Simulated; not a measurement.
# Timings for C3H2Al: HF and r²SCAN

C3H2Al (SMILES [cH+]1[c]2[c]1[AlH]2) has 6 atoms, and is taken here with a charge of +1 and with spin multiplicity 1. A run at the r²SCAN-D4/def2-SVP level (70 basis functions) finished in 1.8 s, on 1 thread of an Arm Neoverse V1. Every run below took under ten seconds.

Neighbour distances: Al–C 2.00 Å, C–C 1.37 to 1.59 Å, Al–H 1.52 Å, C–H 1.07 Å. Single points, run with an electronic-structure code. Hardware for each run: 1 thread of an Arm Neoverse V1.
- r²SCAN-D4 (def2-SVP, 70 functions; no search from other starts): 1.8 s; energy −357.24426 hartree
- HF (STO-3G, 26 functions): 0.12 s; energy −352.02165 hartree

No ratio is drawn from the two times, since the runs differ in settings.

The r²SCAN-D4/def2-SVP run was launched with `dft run input.yaml --threads 1 --pin off --max-ram 2610MiB --events-out events.jsonl --progress --plain --runs-dir runs`.

Times are wall-clock times, each measured once on a shared host, where other jobs can slow it. The program was a development build of December 2026, and later builds may differ in speed. Unless noted, its times include a search for a lower state from other starts. The results hold for the settings shown, and need not be converged.
